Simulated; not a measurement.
# How long does CCSD(T) take for CH2AlLiO?

CH2AlLiO has 6 atoms, and is taken here as neutral and with spin multiplicity 1. A run at the CCSD(T)/def2-TZVPP level (151 basis functions) took 15 s, on 2 threads of an Arm Neoverse V1.

Neighbour distances include: Al–O 1.90 Å, Al–C 1.97 Å, Li–Al 2.59 Å, C–O 1.43 Å. Single points, computed with an electronic-structure code. Settings: def2-TZVPP (151 functions). Each one ran with 2 threads of an Arm Neoverse V1.

| Method | Energy (hartree) | Correlation energy (hartree) | HOMO–LUMO gap (eV) | Wall time | Notes |
| --- | --- | --- | --- | --- | --- |
| PBE-D4 | −364.26399 | – | – | 1.6 s |  |
| r²SCAN-D4 | −364.45438 | – | – | 2.9 s |  |
| B3LYP-D4 | −364.58578 | – | – | 1.9 s |  |
| PBE0-D4 | −364.28748 | – | 3.75 | 1.9 s |  |
| ωB97M-V | −364.48670 | – | – | 7.0 s |  |
| CCSD(T) | −363.87777 | −0.56360 | – | 15 s | 7 frozen orbitals |

On like hardware and at like settings, r²SCAN-D4 took about 1.8 times as long as PBE-D4, ωB97M-V about 4.5 times and CCSD(T) about 9.7 times.

The CCSD(T) run was launched with `dft run in.yaml --threads 2 --pin off --events-out ev --progress --plain --max-ram 4352MiB`.

Each time is the wall time of a single run on a shared host, where other jobs can slow it. The program was a development build of December 2026, and later builds may differ in speed. Unless noted, its times include a search for a lower state from other starts. Results belong to these settings; their convergence is not shown here.
